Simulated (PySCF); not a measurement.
# The cost of calculations on C6H12N

C6H12N (SMILES C=CCC[N+](=C)C) has 19 atoms, and is taken here with a charge of +1 and with spin multiplicity 1. An NMR calculation at the PBE0/pcSseg-1 level (179 basis functions) needed 34 s in PySCF, on 1 thread of an Arm Neoverse V1. Every run below took under a minute.

Neighbour distances: C–N 1.27 to 1.44 Å, C–C 1.32 to 1.55 Å, C–H 1.08 to 1.09 Å. NMR calculations, computed with PySCF 2.14.0 (with in-house routines). Settings: density fitting. Each one ran with 1 thread of an Arm Neoverse V1.

| Method | Basis | Mean C shielding (ppm) | Mean H shielding (ppm) | HOMO–LUMO gap (eV) | Wall time | Notes |
| --- | --- | --- | --- | --- | --- | --- |
| B97-D | 6-31G (87 functions) | 107.1 | 27.95 | 3.09 | 9.8 s | continuum solvent, chloroform |
| PBE0 | pcSseg-1 (179 functions) | 87.8 | 26.75 | 4.68 | 34 s | also field gradients, a triplet excitation and fields on a grid |

No cost ratio is given, since the runs differ in settings.

Times are wall-clock times, each measured once on a shared host, where other jobs can slow it. Results belong to these settings; their convergence is not shown here.
